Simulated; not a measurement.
# What PBE and r²SCAN cost for CuZn3

The system is a crystal of composition CuZn3. A relaxation of cell and atoms at the r²SCAN level (8 atoms, 9×9×10 k mesh) took 2.9 min, on 1 thread of an Intel Xeon 6975P-C (Granite Rapids). Every run below took under five minutes.

Starting cell: 8 atoms, space group P6_3/mmc, edges of 5.445, 5.445 and 4.274 Å, angles of 90°, 90° and 120°, 13.72 Å³ per atom. Relaxations of cell and atoms, computed with an electronic-structure code. Settings: no spin polarisation.
- PBE (plane waves to 420 eV with PAW; 12×12×10 mesh): 4.3 min on 1 thread of an Arm Neoverse V1; relaxed volume 13.75 Å³/atom, no gap
- r²SCAN (plane waves to 500 eV with PAW; 9×9×10 mesh): 2.9 min on 1 thread of an Intel Xeon 6975P-C (Granite Rapids); relaxed volume 13.12 Å³/atom, no gap

No ratio is drawn from the two times, since the runs differ in hardware and settings.

The r²SCAN run was launched with `dft run input.yaml --threads 1 --pin off --max-ram 2560MiB --backend cpu --events-out ev --progress --plain --runs-dir out`.

Times are wall-clock times, each measured once on a shared host, where other jobs can slow it. The program was a development build of December 2026, and later builds may differ in speed. Results belong to these settings; their convergence is not shown here.
